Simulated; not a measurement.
Timings for C4H7NO: LDA, CCSD(T) and more

C4H7NO (SMILES COC1C=NC1) has 13 atoms, and is taken here as neutral and with spin multiplicity 1. A run at the CCSD(T)/def2-TZVPP level (284 basis functions) finished in 5.4 min, on 4 threads of an Arm Neoverse V2.

Neighbour distances: C–O 1.39 to 1.41 Å, C–N 1.28 to 1.49 Å, C–C 1.50 to 1.56 Å, C–H 1.09 to 1.10 Å. Single points, computed with an electronic-structure code. Each run used 4 threads of an Arm Neoverse V2.

Method        Basis                       Energy (hartree)  Correlation energy (hartree)  HOMO–LUMO gap (eV)  Dipole (D)  Wall time  Notes
LDA           def2-TZVPP (284 functions)  −284.20869        –                             4.07                –           1.5 s
revPBE-D4     def2-TZVPP (284 functions)  −286.59260        –                             4.23                –           2.5 s
B97M-V        def2-TZVPP (284 functions)  −286.61642        –                             4.95                –           11 s
r²SCAN-D4     def2-TZVPP (284 functions)  −286.48134        –                             4.69                2.64        5.5 s      also forces
CAM-B3LYP-D4  def2-TZVPP (284 functions)  −286.51556        –                             9.52                –           3.6 s
HSE06-D4      def2-TZVPP (284 functions)  −286.30380        –                             6.05                –           3.5 s
PBE0-D4       def2-TZVPP (284 functions)  −286.31967        –                             6.85                –           3.3 s
PBE-QIDH      def2-TZVPP (284 functions)  −286.26740        –                             –                   –           7.5 s      6 frozen orbitals
MP2           def2-QZVPP (552 functions)  −286.06925        −1.16671                      –                   –           36 s       6 frozen orbitals
RPA@PBE       def2-TZVPP (284 functions)  −286.57729        −1.75063                      –                   –           6.5 s      6 frozen orbitals
CCSD(T)       def2-TZVPP (284 functions)  −286.06814        −1.17867                      –                   –           5.4 min    6 frozen orbitals

On like hardware and at like settings, PBE-QIDH/def2-TZVPP took about 5.0 times as long as LDA/def2-TZVPP, RPA@PBE/def2-TZVPP about 4.3 times and CCSD(T)/def2-TZVPP about 220 times. No ratio to LDA/def2-TZVPP is drawn for r²SCAN-D4/def2-TZVPP or MP2/def2-QZVPP, since the runs differ in settings.

The CCSD(T)/def2-TZVPP run was launched with:
    dft run in.yaml --threads 4 --pin off --events-out ev --progress --plain --max-ram 10444MiB

Times are wall-clock times, each measured once on a shared host, where other jobs can slow it. The program was a development build of December 2026, and later builds may differ in speed. Unless noted, its times include a search for a lower state from other starts. The results hold for the settings shown, and need not be converged.
